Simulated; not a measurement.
# The cost of calculations on K2AlF5

The system is a crystal of composition K2AlF5. A relaxation of cell and atoms at the r²SCAN level (8 atoms, 4×4×6 k mesh) took 92 s, on 1 thread of an Intel Xeon Platinum 8259CL (Cascade Lake).

Starting cell: 8 atoms, space group P4/mmm, edges of 6.034, 6.034 and 3.758 Å, angles of 90°, 17.10 Å³ per atom. Relaxations of cell and atoms, computed with an electronic-structure code. Settings: a 4×4×6 k mesh; no spin polarisation.

| Method | Basis | Relaxed volume (Å³/atom) | Gap (eV) | Wall time | Hardware |
| --- | --- | --- | --- | --- | --- |
| PBE | PAW, 420 eV | 17.19 | 6.30 | 25 s | 1 thread, Arm Neoverse V1 |
| r²SCAN | PAW, 500 eV | 16.04 | 7.45 | 92 s | 1 thread, Intel Xeon Platinum 8259CL (Cascade Lake) |

No cost ratio is given, since the runs differ in hardware and settings.

The r²SCAN run was launched with `dft run input.yaml --threads 1 --pin off --max-ram 2560MiB --backend cpu --events-out ev --progress --plain --runs-dir out`.

Times are wall-clock times, each measured once on a host shared with other jobs, which makes it rough. The program was a development build of December 2026, and later builds may differ in speed. Gaps are read on the k mesh, which can miss the band edges. Results belong to these settings; their convergence is not shown here.
